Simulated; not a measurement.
# Timings for Mg2Te2: PBE, CCSD(T) and more

Mg2Te2 has 4 atoms, and is taken here with a charge of +1 and with spin multiplicity 2. A run at the CCSD(T)/def2-SVP level (88 basis functions) needed 11 s, on 4 threads of an Arm Neoverse V2, building on an earlier run. Every run below took under five minutes.

Neighbour distances: Mg–Te 2.70 Å, Mg–Mg 2.99 Å. Single points, computed with an electronic-structure code. Settings: unrestricted; no search from other starts. Hardware for each run: 4 threads of an Arm Neoverse V2.

| Method | Basis | Energy (hartree) | Correlation energy (hartree) | Wall time | Notes |
| --- | --- | --- | --- | --- | --- |
| PBE-D4 | def2-TZVP (164 functions) | −935.84907 | – | 3.0 s | core potential; started from an earlier run; also forces |
| r²SCAN-D4 | def2-TZVP (164 functions) | −936.26324 | – | 6.5 s | core potential; started from an earlier run |
| HF | STO-3G (72 functions) | −13488.57615 | – | 1.6 s |  |
| HSE06-D4 | def2-TZVP (164 functions) | −935.90449 | – | 4.9 s | core potential; started from an earlier run |
| PBE0-D4 | def2-TZVP (164 functions) | −935.91734 | – | 4.9 s | core potential; started from an earlier run |
| ωB97M-V | def2-TZVP (164 functions) | −936.01270 | – | 64 s | core potential; started from an earlier run |
| MP2 | def2-TZVP (164 functions) | −934.41011 | −1.26048 | 6.0 s | 10 frozen orbitals; core potential; started from an earlier run |
| RPA@PBE | def2-TZVP (164 functions) | −934.80716 | −1.71195 | 7.0 s | 10 frozen orbitals; core potential; started from an earlier run |
| CCSD(T) | def2-SVP (88 functions) | −933.28936 | −0.30438 | 11 s | 10 frozen orbitals; core potential; started from an earlier run |

No ratio to PBE-D4/def2-TZVP is drawn for the higher levels, since the runs differ in settings.

The CCSD(T)/def2-SVP run was launched with `dft run in.yaml --threads 4 --pin off --events-out ev --progress --plain --max-ram 4787MiB`.

Each time is the wall time of a single run on a host shared with other jobs, which makes it rough. The times of the program are those of a development build of December 2026. The results hold for the settings shown, and need not be converged.
